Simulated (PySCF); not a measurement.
# How long does PBE0 take for CH3NO2Si2?

CH3NO2Si2 has 9 atoms, and is taken here as neutral and with spin multiplicity 1. An NMR calculation at the PBE0/pcSseg-1 level (131 basis functions) took 23 s in PySCF, on 1 thread of an Arm Neoverse N1.

Neighbour distances include: Si–Si 2.41 Å, Si–O 1.66 to 1.68 Å, Si–C 1.86 Å, C–N 1.14 Å. TDDFT calculation with polarisability, run with PySCF 2.14.0 (with in-house routines). Settings: def2-SVPD (158 functions); density fitting. CAM-B3LYP (3 singlets) took 21 s on 1 thread of an Arm Neoverse N1. Result: lowest singlet excitation 6.79 eV, HOMO–LUMO gap 10.24 eV.

The geometry is the same as above. NMR calculation with field gradients and fields on a grid, run with PySCF 2.14.0 (with in-house routines). Settings: pcSseg-1 (131 functions); density fitting. PBE0 took 23 s on 1 thread of an Arm Neoverse N1. Result: mean C shielding 63.3 ppm, mean H shielding 26.19 ppm, HOMO–LUMO gap 7.90 eV.

Each time is the wall time of a single run on a shared host, where other jobs can slow it. Results belong to these settings; their convergence is not shown here.
